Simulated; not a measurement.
# How long does CCSD(T) take for B2SiH5S?

B2SiH5S has 9 atoms, and is taken here with a charge of +1 and with spin multiplicity 1. A run at the CCSD(T)/def2-TZVPP level (216 basis functions) finished in 51 s, on 2 threads of an Intel Xeon Platinum 8259CL (Cascade Lake). Every run below took under a minute.

Neighbour distances include: B–S 1.83 Å, B–Si 1.79 to 1.99 Å, B–B 1.60 Å, S–H 1.35 Å. Single points, run with an electronic-structure code. Settings: def2-TZVPP (216 functions). Hardware for each run: 2 threads of an Intel Xeon Platinum 8259CL (Cascade Lake).
- PBE-D4: 2.9 s; energy −739.68315 hartree
- r²SCAN-D4: 4.7 s; energy −739.99549 hartree
- B3LYP-D4: 4.0 s; energy −740.13720 hartree
- PBE0-D4: 4.0 s; energy −739.75403 hartree, HOMO–LUMO gap 5.77 eV
- ωB97M-V: 11 s; energy −739.99826 hartree
- CCSD(T) (12 frozen orbitals): 51 s; energy −739.01375 hartree, correlation energy −0.58034 hartree

On like hardware and at like settings, r²SCAN-D4 took about 1.6 times as long as PBE-D4, ωB97M-V about 3.6 times and CCSD(T) about 18 times.

The CCSD(T) run was launched with `dft run in.yaml --threads 2 --pin off --events-out ev --progress --plain --max-ram 4352MiB`.

Times are wall-clock times, each measured once on a shared host, where other jobs can slow it. The program was a development build of December 2026, and later builds may differ in speed. Unless noted, its times include a search for a lower state from other starts. Results belong to these settings; their convergence is not shown here.
